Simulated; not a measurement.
# How long does CCSD(T) take for CH8N2Si?

CH8N2Si (SMILES NCN[SiH3]) has 12 atoms, and is taken here as neutral and with spin multiplicity 1. A run at the CCSD(T)/def2-TZVPP level (247 basis functions) needed 92 s, on 4 threads of an Arm Neoverse V2. Every run below took under five minutes.

Neighbour distances include: Si–N 1.71 Å, C–N 1.44 to 1.45 Å, Si–H 1.49 Å, N–H 1.01 Å. Single points, run with an electronic-structure code. Each run used 4 threads of an Arm Neoverse V2.

| Method | Basis | Energy (hartree) | Correlation energy (hartree) | HOMO–LUMO gap (eV) | Dipole (D) | Wall time | Notes |
| --- | --- | --- | --- | --- | --- | --- | --- |
| PBE-D4 | def2-TZVPP (247 functions) | −441.65212 | – | 5.14 | 1.30 | 2.1 s | also forces |
| r²SCAN-D4 | def2-TZVPP (247 functions) | −441.87832 | – | 5.91 | 1.31 | 3.7 s | also forces |
| B3LYP-D4 | def2-TZVPP (247 functions) | −442.03683 | – | 6.88 | 1.27 | 3.6 s | also forces |
| PBE0-D4 | def2-TZVPP (247 functions) | −441.69780 | – | 7.34 | – | 2.4 s |  |
| ωB97X-V | def2-TZVPP (247 functions) | −441.90273 | – | 11.70 | – | 6.0 s |  |
| B2PLYP | def2-TZVPP (247 functions) | −441.74462 | – | – | – | 4.1 s | 8 frozen orbitals |
| MP2 | def2-QZVPP (481 functions) | −441.24019 | −0.78313 | – | – | 17 s | 8 frozen orbitals |
| CCSD(T) | def2-TZVPP (247 functions) | −441.24574 | −0.80571 | – | – | 92 s | 8 frozen orbitals |

On like hardware and at like settings, r²SCAN-D4/def2-TZVPP took about 1.8 times as long as PBE-D4/def2-TZVPP, and B3LYP-D4/def2-TZVPP about 1.7 times. No ratio to PBE-D4/def2-TZVPP is drawn for the other higher levels, since the runs differ in settings.

The CCSD(T)/def2-TZVPP run was launched with `dft run in.yaml --threads 4 --pin off --events-out ev --progress --plain --max-ram 10444MiB`.

Each time is the wall time of a single run on a host shared with other jobs, which makes it rough. The program was a development build of December 2026, and later builds may differ in speed. Unless noted, its times include a search for a lower state from other starts. Results belong to these settings; their convergence is not shown here.
